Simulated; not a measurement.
B16: results and run times by method

B16 has 16 atoms, and is taken here as neutral and with spin multiplicity 1. A run at the MP2/def2-SVP level (224 basis functions) needed 6.0 s, on 4 threads of an Arm Neoverse V2, building on an earlier run.

Neighbour distances: B–B 1.57 to 1.83 Å. Single points, computed with an electronic-structure code. Settings: no search from other starts. Each one ran with 4 threads of an Arm Neoverse V2.

Method     Basis                      Energy (hartree)  Correlation energy (hartree)  HOMO–LUMO gap (eV)  Wall time  Notes
BLYP-D4    def2-TZVP (496 functions)  −397.27164        –                             0.52                12 s       started from an earlier run
PBE-D4     def2-TZVP (496 functions)  −396.85940        –                             0.54                12 s       started from an earlier run
r²SCAN-D4  def2-TZVP (496 functions)  −397.19921        –                             0.64                21 s       started from an earlier run
HF         6-31G (144 functions)      −394.24121        –                             5.52                2.0 s
B3LYP-D4   6-31G (144 functions)      −397.21044        –                             1.44                3.6 s
PBE0-D4    def2-TZVP (496 functions)  −396.89800        –                             1.71                24 s       started from an earlier run
B2GP-PLYP  6-31G* (224 functions)     −396.69991        –                             –                   26 s       16 frozen orbitals; density fitting; also forces
MP2        def2-SVP (224 functions)   −395.55665        −1.41815                      –                   6.0 s      16 frozen orbitals; started from an earlier run

On like hardware and at like settings, B3LYP-D4/6-31G took about 1.8 times as long as HF/6-31G. No ratio to HF/6-31G is drawn for PBE0-D4/def2-TZVP, B2GP-PLYP/6-31G* or MP2/def2-SVP, since the runs differ in settings.

The MP2/def2-SVP run was launched with:
    dft run in.yaml --threads 4 --pin off --events-out ev --progress --plain --max-ram 6963MiB

Each time is the wall time of a single run on a shared host, where other jobs can slow it. The program was a development build of December 2026, and later builds may differ in speed. The results hold for the settings shown, and need not be converged.
